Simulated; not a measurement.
# What CCSDT and r²SCAN cost for C5H8OS

C5H8OS has 15 atoms, and is taken here with a charge of −1 and with spin multiplicity 2. A run at the r²SCAN/cc-pVDZ level (142 basis functions) took 4.2 s, on 4 threads of an Intel Xeon 6975P-C (Granite Rapids). Every run below took under five minutes.

Neighbour distances: C–S 1.80 Å, C–O 1.21 Å, C–C 1.51 to 1.53 Å, C–H 1.09 to 1.10 Å. Single points, computed with an electronic-structure code. Settings: unrestricted.

| Method | Basis | Energy (hartree) | Correlation energy (hartree) | Wall time | Hardware | Notes |
| --- | --- | --- | --- | --- | --- | --- |
| r²SCAN | cc-pVDZ (142 functions) | −668.54576 | – | 4.2 s | 4 threads, Intel Xeon 6975P-C (Granite Rapids) | density fitting |
| CCSDT | STO-6G (47 functions) | −664.45175 | −0.38474 | 89 s | 4 threads, Arm Neoverse V2 | 11 frozen orbitals |

No ratio is drawn from the two times, since the runs differ in hardware and settings. The highest filled level lies above zero in at least one run, where the extra charge is then held only by the finite basis.

The r²SCAN/cc-pVDZ run was launched with `dft run molecule.yaml --threads 4 --pin off --max-ram 12180MiB --events-out events.jsonl --progress --plain --runs-dir runs`.

Times are wall-clock times, each measured once on a host shared with other jobs, which makes it rough. The program was a development build of December 2026, and later builds may differ in speed. Unless noted, its times include a search for a lower state from other starts. Results belong to these settings; their convergence is not shown here.
